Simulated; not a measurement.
# The cost of calculations on AlBH3O

AlBH3O has 6 atoms, and is taken here as neutral and with spin multiplicity 2. A run at the CCSD(T)/def2-TZVPP level (146 basis functions) finished in 42 s, on 2 threads of an Arm Neoverse V1. Every run below took under a minute.

Neighbour distances: Al–O 1.70 Å, B–O 1.31 Å, Al–H 1.57 Å, B–H 1.21 Å. Single points, run with an electronic-structure code. Settings: def2-TZVPP (146 functions); unrestricted. Each one ran with 2 threads of an Arm Neoverse V1.

| Method | Energy (hartree) | Correlation energy (hartree) | Wall time | Notes |
| --- | --- | --- | --- | --- |
| PBE-D4 | −344.09001 | – | 2.6 s |  |
| r²SCAN-D4 | −344.27495 | – | 4.8 s |  |
| B3LYP-D4 | −344.39556 | – | 2.6 s |  |
| PBE0-D4 | −344.12026 | – | 2.7 s |  |
| ωB97M-V | −344.29592 | – | 10 s |  |
| CCSD(T) | −343.71726 | −0.42763 | 42 s | 7 frozen orbitals |

No ratio to PBE-D4 is drawn for the higher levels, because of different settings or searches for a lower state.

The CCSD(T) run was launched with `dft run in.yaml --threads 2 --pin off --events-out ev --progress --plain --max-ram 4352MiB`.

Each time is the wall time of a single run on a shared host, where other jobs can slow it. The times of the program are those of a development build of December 2026. Unless noted, its times include a search for a lower state from other starts. Results belong to these settings; their convergence is not shown here.
